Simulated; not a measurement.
Timings for BGeH2O: HF and r²SCAN

BGeH2O has 5 atoms, and is taken here with a charge of +1 and with spin multiplicity 1. A run at the r²SCAN-D4/def2-SVP level (70 basis functions) needed 0.48 s, on 2 threads of an Intel Xeon 6975P-C (Granite Rapids). Every run below took under ten seconds.

Neighbour distances: Ge–O 2.14 Å, B–Ge 2.05 Å, B–O 1.23 Å. No bond of normal length joins BGeO, H and H, which come within 0.86 Å. Single points, computed with an electronic-structure code. Hardware for each run: 2 threads of an Intel Xeon 6975P-C (Granite Rapids).

Method     Basis                    Energy (hartree)  HOMO–LUMO gap (eV)  Wall time  Notes
r²SCAN-D4  def2-SVP (70 functions)  −2177.50058       2.57                0.48 s     no search from other starts
HF         STO-3G (30 functions)    −2150.79153       –                   0.08 s

No ratio is drawn from the two times, since the runs differ in settings.

The r²SCAN-D4/def2-SVP run was launched with:
    dft run input.yaml --threads 2 --pin off --max-ram 4350MiB --events-out events.jsonl --progress --plain --runs-dir runs

Times are wall-clock times, each measured once on a host shared with other jobs, which makes it rough. The program was a development build of December 2026, and later builds may differ in speed. Unless noted, its times include a search for a lower state from other starts. Results belong to these settings; their convergence is not shown here.
